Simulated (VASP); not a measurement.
# Timings for IrPt2Si4: PBE and r²SCAN

The system is a crystal of composition IrPt2Si4. A run at the r²SCAN level (7 atoms, 8×8×6 k mesh) needed 7.3 min in VASP, with 1 MPI rank on an Intel Xeon.

Cell: 7 atoms, space group P4mm, edges of 4.681, 4.681 and 5.026 Å, angles of 90°, 15.73 Å³ per atom. Single points with forces and stress, run with VASP 6.6.1. Settings: an 8×8×6 k mesh; no spin polarisation.

| Method | Basis | Gap (eV) | Pressure (GPa) | Largest force (eV/Å) | Wall time | Hardware |
| --- | --- | --- | --- | --- | --- | --- |
| PBE | PAW (Ir, Pt, Si), 500 eV | none | 0.0 | 0.028 | 1.9 min | 1 MPI rank, Intel Xeon (Emerald Rapids) |
| r²SCAN | PAW (Ir, Pt, Si), 550 eV | none | −3.6 | 0.193 | 7.3 min | 1 MPI rank, Intel Xeon |

No cost ratio is given, since the runs differ in hardware and settings. The time of r²SCAN includes a first step with PBE, which took 2.2 min.

Each step of the r²SCAN run was launched with `mpirun -np 1 vasp_std > vasp.out`.

Times are wall-clock times, each measured once on a host shared with other jobs, which makes it rough. Results belong to these settings; their convergence is not shown here.
